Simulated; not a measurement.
# The cost of calculations on CH2ClSi2

CH2ClSi2 has 6 atoms, and is taken here with a charge of −1 and with spin multiplicity 1. A run at the CCSD(T)/def2-TZVPPD level (218 basis functions) needed 1.7 min, on 2 threads of an Arm Neoverse V2.

Neighbour distances: Si–Si 2.09 Å, C–Cl 1.83 Å, Si–C 1.91 Å, C–H 1.09 Å. Single points, run with an electronic-structure code. Settings: def2-TZVPPD (218 functions). Hardware for each run: 2 threads of an Arm Neoverse V2.
- PBE-D4: 3.7 s; energy −1077.98212 hartree
- r²SCAN-D4: 8.5 s; energy −1078.39438 hartree
- B3LYP-D4: 5.5 s; energy −1078.56537 hartree
- PBE0-D4: 5.5 s; energy −1078.06336 hartree, HOMO–LUMO gap 3.10 eV
- ωB97M-V: 18 s; energy −1078.41393 hartree
- CCSD(T) (16 frozen orbitals): 1.7 min; energy −1077.03555 hartree, correlation energy −0.68100 hartree

On like hardware and at like settings, r²SCAN-D4 took about 2.3 times as long as PBE-D4, ωB97M-V about 4.9 times and CCSD(T) about 27 times.

The CCSD(T) run was launched with `dft run in.yaml --threads 2 --pin off --events-out ev --progress --plain --max-ram 4352MiB`.

Each time is the wall time of a single run on a shared host, where other jobs can slow it. The times of the program are those of a development build of December 2026. Unless noted, its times include a search for a lower state from other starts. Results belong to these settings; their convergence is not shown here.
